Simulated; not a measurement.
How long does CCSD(T) take for Au2H?

Au2H has 3 atoms, and is taken here as neutral and with spin multiplicity 4, which need not be its ground state. A run at the CCSD(T)/def2-TZVPP level (126 basis functions) needed 60 s, on 4 threads of an Arm Neoverse V1, building on an earlier run.

Neighbour distances: Au–Au 2.71 Å, Au–H 1.71 Å. Single points, computed with an electronic-structure code. Settings: unrestricted; no search from other starts; core potential; started from an earlier run. Hardware for each run: 4 threads of an Arm Neoverse V1.

Method     Basis                       Energy (hartree)  Correlation energy (hartree)  Wall time  Notes
PBE-D4     def2-TZVP (86 functions)    −272.02226        –                             1.4 s
revPBE-D4  def2-TZVP (86 functions)    −272.12079        –                             1.6 s
B97M-V     def2-TZVP (86 functions)    −271.90655        –                             6.0 s
r²SCAN-D4  def2-TZVP (86 functions)    −272.05532        –                             3.2 s
B3LYP-D4   def2-TZVP (86 functions)    −272.04098        –                             2.0 s
HSE06-D4   def2-TZVP (86 functions)    −271.92174        –                             2.0 s
ωB97M-V    def2-TZVP (86 functions)    −271.74062        –                             18 s
MP2        def2-TZVP (86 functions)    −270.87120        −0.82752                      0.80 s     no frozen orbitals
RPA@PBE    def2-TZVP (86 functions)    −271.09363        −1.10972                      2.2 s      no frozen orbitals
CCSD(T)    def2-TZVPP (126 functions)  −271.22278        −1.17654                      60 s       no frozen orbitals

No ratio to PBE-D4/def2-TZVP is drawn for the higher levels, because of different settings or a start from an earlier run.

The CCSD(T)/def2-TZVPP run was launched with:
    dft run in.yaml --threads 4 --pin off --events-out ev --progress --plain --max-ram 3916MiB

Each time is the wall time of a single run on a shared host, where other jobs can slow it. The program was a development build of December 2026, and later builds may differ in speed. Results belong to these settings; their convergence is not shown here.
